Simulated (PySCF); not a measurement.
# Timings for CeH4: M06-L and ωB97X

CeH4 has 5 atoms, and is taken here as neutral and with spin multiplicity 1. A run at the ωB97X level (98 basis functions) finished in 6.2 s in PySCF, on 2 threads of an Intel Xeon Platinum 8488C (Sapphire Rapids), building on an earlier run. Every run below took under ten seconds.

Neighbour distances: Ce–H 1.97 Å. Single points with forces, computed with PySCF 2.14.0. Settings: Ce def2-SVP with ECP28, H def2-SVP (98 functions); density fitting; started from an earlier run. Hardware for each run: 2 threads of an Intel Xeon Platinum 8488C (Sapphire Rapids).
- M06-L: 8.7 s; energy −477.46228 hartree, HOMO–LUMO gap 1.81 eV
- ωB97X: 6.2 s; energy −477.30054 hartree, HOMO–LUMO gap 8.74 eV

No cost ratio is given, because of a start from an earlier run.

The ωB97X run was launched with `OMP_NUM_THREADS=2 python run.py`.

Times are wall-clock times, each measured once on a host shared with other jobs, which makes it rough. Results belong to these settings; their convergence is not shown here.
